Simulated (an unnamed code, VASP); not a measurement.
# Timings for Si63P: PBEsol, HSE06 and more

The system is a supercell of composition Si63P with a charge of −1 per cell. A run at the HSE06 level (64 atoms, 1×1×1 shifted k mesh) needed 19 min in VASP, with 1 MPI rank on an Intel Xeon.

Cell: 64 atoms, edges of 10.866 Å, angles of 90°, 20.04 Å³ per atom. Single points with forces and stress, computed with VASP 6.6.1. Settings: plane waves to 400 eV with PAW (P, Si); a 1×1×1 shifted k mesh; no spin polarisation; symmetry off. Hardware for each run: 1 MPI rank on an Intel Xeon.

| Method | Largest force (eV/Å) | Wall time | Notes |
| --- | --- | --- | --- |
| PBEsol | 0.146 | 4.7 min |  |
| HSE06 | 0.030 | 19 min | PRECFOCK = Fast |

With matching settings and hardware, HSE06 took about 4.1 times as long as PBEsol. The time of HSE06 includes a first step with PBE, which took 4.4 min.

Cell: 64 atoms, edges of 10.866 Å, angles of 90°, 20.04 Å³ per atom. Its atoms' positions may differ from those above. Single point with forces, populations and analysis of states, run with the unnamed code. Settings: plane waves to 500 eV with PAW; a 1×1×1 shifted k mesh; no spin polarisation; symmetry off. r²SCAN result: gap 0.14 eV, largest force 0.057 eV/Å.

Each step of the HSE06 run was launched with `mpirun -np 1 vasp_std > vasp.out`.

Each time is the wall time of a single run on a host shared with other jobs, which makes it rough. The unnamed code was a development build of December 2026. Gaps lie between the cell's highest filled and lowest empty level on the k mesh. Results belong to these settings; their convergence is not shown here.
